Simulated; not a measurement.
Timings for Os3: PBE, CCSD(T) and more

Os3 has 3 atoms, and is taken here with a charge of +1 and with spin multiplicity 4, which need not be its ground state. A run at the CCSD(T)/def2-TZVP level (120 basis functions) finished in 84 s, on 4 threads of an Arm Neoverse V1, building on an earlier run. Every run below took under five minutes.

Neighbour distances: Os–Os 2.24 to 2.42 Å. Single points, run with an electronic-structure code. Settings: def2-TZVP (120 functions); unrestricted; no search from other starts; core potential; started from an earlier run. Each one ran with 4 threads of an Arm Neoverse V1.

Method      Energy (hartree)  Correlation energy (hartree)  Wall time  Notes
PBE-D4      −271.84326        –                             13 s
B97M-V      −271.61860        –                             42 s
r²SCAN-D4   −271.81261        –                             19 s
HSE06-D4    −271.62916        –                             11 s
LC-ωPBE     −271.62774        –                             12 s
r²SCAN0-D4  −271.59411        –                             26 s
B2PLYP      −271.15637        –                             16 s       no frozen orbitals
RPA@PBE     −270.74766        −1.76663                      11 s       no frozen orbitals
CCSD(T)     −270.38276        −1.14871                      84 s       no frozen orbitals

No ratio to PBE-D4 is drawn for the higher levels, because of different settings or a start from an earlier run. ⟨S²⟩ of the unrestricted determinant reaches 6.58, against 3.75 for a pure spin state. The T1 diagnostic reaches 0.091, so coupled cluster is less dependable here than usual.

The CCSD(T) run was launched with:
    dft run in.yaml --threads 4 --pin off --events-out ev --progress --plain --max-ram 3916MiB

Times are wall-clock times, each measured once on a shared host, where other jobs can slow it. The times of the program are those of a development build of December 2026. The results hold for the settings shown, and need not be converged.
